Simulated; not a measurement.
# C4H12BOP: results and run times by method

C4H12BOP (SMILES [BH3-][PH+]1CCOCC1) has 19 atoms, and is taken here as neutral and with spin multiplicity 1. A run at the CCSD(T)/def2-SVP level (162 basis functions) took 54 s, on 4 threads of an Arm Neoverse V1.

Neighbour distances include: C–P 1.84 Å, B–P 1.91 Å, C–O 1.41 Å, C–C 1.53 Å. Single points, computed with an electronic-structure code. Each run used 4 threads of an Arm Neoverse V1.

| Method | Basis | Energy (hartree) | Correlation energy (hartree) | Wall time | Notes |
| --- | --- | --- | --- | --- | --- |
| MP2 | def2-TZVPP (396 functions) | −600.03957 | −1.21155 | 14 s | 11 frozen orbitals |
| CCSD(T) | def2-SVP (162 functions) | −599.51241 | −1.09643 | 54 s | 11 frozen orbitals |

No ratio is drawn from the two times, since the runs differ in settings.

Another geometry was used too. Neighbour distances include: C–P 1.85 Å, B–P 1.91 Å, C–O 1.41 Å, C–C 1.53 Å. Single point, run with an electronic-structure code. Settings: def2-SVP (162 functions); no search from other starts. r²SCAN-D4 took 2.8 s on 4 threads of an Arm Neoverse V1. Result: energy −600.57940 hartree.

The CCSD(T)/def2-SVP run was launched with `dft run input.yaml --threads 4 --pin off --max-ram 7830MiB --events-out events.jsonl --progress --plain --runs-dir runs`.

Each time is the wall time of a single run on a shared host, where other jobs can slow it. The times of the program are those of a development build of December 2026. Unless noted, its times include a search for a lower state from other starts. The results hold for the settings shown, and need not be converged.
